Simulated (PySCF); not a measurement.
# C7H9N at 2 levels of theory: results, times and hardware

C7H9N (SMILES [H]N=CC1C=CCC=C1) has 17 atoms, and is taken here as neutral and with spin multiplicity 1. An NMR calculation at the PBE0/pcSseg-1 level (181 basis functions) took 25 s in PySCF, on 1 thread of an Arm Neoverse V1. Every run below took under a minute.

Neighbour distances: C–N 1.25 Å, C–C 1.32 to 1.52 Å, N–H 1.02 Å, C–H 1.08 to 1.10 Å. NMR calculations, run with PySCF 2.14.0 (with in-house routines). Settings: density fitting. Hardware for each run: 1 thread of an Arm Neoverse V1.
- revPBE (6-31++G**, 198 functions; continuum solvent, dichloromethane): 24 s; mean C shielding 90.4 ppm, mean H shielding 25.84 ppm, HOMO–LUMO gap 4.33 eV
- PBE0 (pcSseg-1, 181 functions; also field gradients): 25 s; mean C shielding 74.4 ppm, mean H shielding 25.89 ppm, HOMO–LUMO gap 6.68 eV

No cost ratio is given, since the runs differ in settings.

Each time is the wall time of a single run on a shared host, where other jobs can slow it. The results hold for the settings shown, and need not be converged.
